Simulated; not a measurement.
# Timings for AlHSeO: PBE, CCSD(T) and more

AlHSeO (SMILES [O]1[AlH][Se]1) has 4 atoms, and is taken here as neutral and with spin multiplicity 1. A run at the CCSD(T)/def2-TZVPP level (135 basis functions) finished in 13 s, on 2 threads of an Arm Neoverse V2. Every run below took under a minute.

Neighbour distances: Al–Se 2.23 Å, Se–O 1.95 Å, Al–O 1.71 Å, Al–H 1.56 Å. Single points, computed with an electronic-structure code. Settings: def2-TZVPP (135 functions). Hardware for each run: 2 threads of an Arm Neoverse V2.

| Method | Energy (hartree) | Correlation energy (hartree) | HOMO–LUMO gap (eV) | Wall time | Notes |
| --- | --- | --- | --- | --- | --- |
| PBE-D4 | −2719.28899 | – | – | 1.1 s |  |
| r²SCAN-D4 | −2719.78290 | – | – | 2.4 s |  |
| B3LYP-D4 | −2719.91815 | – | – | 1.4 s |  |
| PBE0-D4 | −2719.37741 | – | 4.17 | 1.4 s |  |
| ωB97M-V | −2719.68628 | – | – | 5.5 s |  |
| CCSD(T) | −2717.85700 | −0.61094 | – | 13 s | 15 frozen orbitals |

With matching settings and hardware, r²SCAN-D4 took about 2.3 times as long as PBE-D4, ωB97M-V about 5.2 times and CCSD(T) about 12 times.

The CCSD(T) run was launched with `dft run in.yaml --threads 2 --pin off --events-out ev --progress --plain --max-ram 4352MiB`.

Times are wall-clock times, each measured once on a shared host, where other jobs can slow it. The times of the program are those of a development build of December 2026. Unless noted, its times include a search for a lower state from other starts. Results belong to these settings; their convergence is not shown here.
